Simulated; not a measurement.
Timings for CH4BSi: PBE, CCSD(T) and more

CH4BSi (SMILES B[SiH]=[CH-]) has 7 atoms, and is taken here with a charge of −1 and with spin multiplicity 1. A run at the CCSD(T)/def2-TZVPPD level (190 basis functions) took 30 s, on 2 threads of an Arm Neoverse V2. Every run below took under a minute.

Neighbour distances include: Si–C 1.76 Å, B–Si 1.93 Å, Si–H 1.53 Å, C–H 1.11 Å. Single points, computed with an electronic-structure code. Settings: def2-TZVPPD (190 functions). Each one ran with 2 threads of an Arm Neoverse V2.

Method     Energy (hartree)  Correlation energy (hartree)  HOMO–LUMO gap (eV)  Wall time  Notes
PBE-D4     −354.53191        –                             –                   2.1 s
r²SCAN-D4  −354.70344        –                             –                   3.8 s
B3LYP-D4   −354.81671        –                             –                   2.6 s
PBE0-D4    −354.56265        –                             2.90                2.4 s
ωB97M-V    −354.70601        –                             –                   8.0 s
CCSD(T)    −354.16646        −0.46651                      –                   30 s       7 frozen orbitals

With matching settings and hardware, r²SCAN-D4 took about 1.8 times as long as PBE-D4, ωB97M-V about 3.8 times and CCSD(T) about 14 times.

The CCSD(T) run was launched with:
    dft run in.yaml --threads 2 --pin off --events-out ev --progress --plain --max-ram 4352MiB

Times are wall-clock times, each measured once on a shared host, where other jobs can slow it. The program was a development build of December 2026, and later builds may differ in speed. Unless noted, its times include a search for a lower state from other starts. The results hold for the settings shown, and need not be converged.
